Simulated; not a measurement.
# What r²SCAN and CCSD(T) cost for C5H3NOSe

C5H3NOSe (SMILES N#Cc1ccoc1[SeH]) has 11 atoms, and is taken here as neutral and with spin multiplicity 1. A run at the CCSD(T)/def2-SVP level (145 basis functions) took 47 s, on 4 threads of an Arm Neoverse V1. Every run below took under a minute.

Neighbour distances include: C–Se 1.89 Å, C–O 1.34 to 1.37 Å, C–N 1.16 Å, C–C 1.36 to 1.45 Å. Single points, run with an electronic-structure code. Each run used 4 threads of an Arm Neoverse V1.
- MP2 (def2-TZVPP, 307 functions; 16 frozen orbitals): 11 s; energy −2721.77408 hartree, correlation energy −1.46222 hartree
- CCSD(T) (def2-SVP, 145 functions; 16 frozen orbitals): 47 s; energy −2720.92975 hartree, correlation energy −1.28315 hartree

No ratio is drawn from the two times, since the runs differ in settings.

Another geometry was used too. Neighbour distances include: C–Se 1.88 Å, C–O 1.34 to 1.35 Å, C–N 1.15 Å, C–C 1.36 to 1.43 Å. Single point, run with an electronic-structure code. Settings: def2-SVP (145 functions); no search from other starts. r²SCAN-D4 took 2.3 s on 4 threads of an Arm Neoverse V1. Result: energy −2723.10256 hartree.

The CCSD(T)/def2-SVP run was launched with `dft run input.yaml --threads 4 --pin off --max-ram 7830MiB --events-out events.jsonl --progress --plain --runs-dir runs`.

Each time is the wall time of a single run on a shared host, where other jobs can slow it. The program was a development build of December 2026, and later builds may differ in speed. Unless noted, its times include a search for a lower state from other starts. Results belong to these settings; their convergence is not shown here.
